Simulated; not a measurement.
# How long does CCSD(T) take for LiAlH2?

LiAlH2 has 4 atoms, and is taken here as neutral and with spin multiplicity 1. A run at the CCSD(T)/def2-TZVPP level (89 basis functions) needed 1.1 s, on 2 threads of an Arm Neoverse V1. Every run below took under ten seconds.

Neighbour distances: Li–Al 2.64 Å, Al–H 1.81 Å, Li–H 1.73 Å. Single points, run with an electronic-structure code. Settings: def2-TZVPP (89 functions). Hardware for each run: 2 threads of an Arm Neoverse V1.

| Method | Energy (hartree) | Correlation energy (hartree) | HOMO–LUMO gap (eV) | Wall time | Notes |
| --- | --- | --- | --- | --- | --- |
| PBE-D4 | −250.95611 | – | – | 0.65 s |  |
| r²SCAN-D4 | −251.08118 | – | – | 1.4 s |  |
| B3LYP-D4 | −251.16116 | – | – | 0.85 s |  |
| PBE0-D4 | −250.98363 | – | 3.43 | 0.70 s |  |
| ωB97M-V | −251.08818 | – | – | 3.0 s |  |
| CCSD(T) | −250.66404 | −0.16300 | – | 1.1 s | 5 frozen orbitals |

At the same numerical settings on the same kind of machine, ωB97M-V took about 2.2 times as long as r²SCAN-D4, and CCSD(T) about 0.85 times. A ratio under one can come from fewer iterations or a quieter host. No ratio to r²SCAN-D4 is drawn for B3LYP-D4 or PBE0-D4, because of a very short run.

The CCSD(T) run was launched with `dft run in.yaml --threads 2 --pin off --events-out ev --progress --plain --max-ram 4352MiB`.

Times are wall-clock times, each measured once on a host shared with other jobs, which makes it rough. The times of the program are those of a development build of December 2026. Unless noted, its times include a search for a lower state from other starts. Results belong to these settings; their convergence is not shown here.
